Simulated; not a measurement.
# How long does CCSD(T) take for C5H7N2P?

C5H7N2P (SMILES Nc1cccc(N)p1) has 15 atoms, and is taken here as neutral and with spin multiplicity 1. A run at the CCSD(T)/def2-SVP level (151 basis functions) finished in 3.4 min, on 2 threads of an AMD EPYC (Zen 3). Every run below took under five minutes.

Neighbour distances include: C–P 1.78 Å, C–N 1.38 Å, C–C 1.39 to 1.40 Å, N–H 1.01 Å. Single points, run with an electronic-structure code. Hardware for each run: 2 threads of an AMD EPYC (Zen 3).

| Method | Basis | Energy (hartree) | Correlation energy (hartree) | Wall time | Notes |
| --- | --- | --- | --- | --- | --- |
| MP2 | def2-TZVPP (357 functions) | −644.51544 | −1.35633 | 73 s | 12 frozen orbitals |
| CCSD(T) | def2-SVP (151 functions) | −643.90541 | −1.20247 | 3.4 min | 12 frozen orbitals |

No cost ratio is given, since the runs differ in settings.

Another geometry was used too. Neighbour distances include: C–P 1.75 to 1.76 Å, C–N 1.38 Å, C–C 1.38 to 1.39 Å, N–H 1.01 Å. Single point, run with an electronic-structure code. Settings: def2-SVP (151 functions); no search from other starts. r²SCAN-D4 took 13 s on 2 threads of an AMD EPYC (Zen 3). Result: energy −645.07534 hartree, HOMO–LUMO gap 3.56 eV.

The CCSD(T)/def2-SVP run was launched with `dft run input.yaml --threads 2 --pin off --max-ram 5220MiB --events-out events.jsonl --progress --plain --runs-dir runs`.

Each time is the wall time of a single run on a host shared with other jobs, which makes it rough. The program was a development build of December 2026, and later builds may differ in speed. Unless noted, its times include a search for a lower state from other starts. Results belong to these settings; their convergence is not shown here.
